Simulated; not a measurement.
BaLa2In2O7: results and run times by method

The system is a periodic cell of composition BaLa2In2O7. A run at the r²SCAN level (48 atoms, 4×4×1 k mesh) finished in 4.8 min, on 1 thread of an Intel Xeon Platinum 8175M (Skylake).

Starting cell: 48 atoms, space group P4_2/mnm, edges of 5.914, 5.914 and 20.831 Å, angles of 90°, 15.18 Å³ per atom. Relaxations of cell and atoms, run with an electronic-structure code. Settings: plane waves to 420 eV with PAW; a 4×4×1 k mesh; no spin polarisation. Hardware for each run: 8 threads of an Intel Xeon at 2.5 GHz (Skylake/Cascade Lake).

Method  Relaxed volume (Å³/atom)  Gap (eV)  Wall time
LDA     14.68                     2.76      4.3 min
PBEsol  15.08                     2.63      4.4 min

No ratio is drawn from the two times, because of possibly different numbers of steps.

Cell: 48 atoms, space group P4_2/mnm, edges of 5.914, 5.914 and 20.831 Å, angles of 90°, 15.18 Å³ per atom. Single point with forces, stress, populations and field gradients, computed with an electronic-structure code. Settings: plane waves to 500 eV with PAW; a 4×4×1 k mesh; no spin polarisation. r²SCAN took 4.8 min on 1 thread of an Intel Xeon Platinum 8175M (Skylake). Result: gap 3.27 eV, pressure 1.2 GPa, largest force 0.193 eV/Å.

The r²SCAN run was launched with:
    dft run input.yaml --threads 1 --pin off --max-ram 3072MiB --backend cpu --events-out ev --progress --plain --runs-dir out

Each time is the wall time of a single run on a host shared with other jobs, which makes it rough. The times of the program are those of a development build of December 2026. Gaps are read on the k mesh, which can miss the band edges. The results hold for the settings shown, and need not be converged.
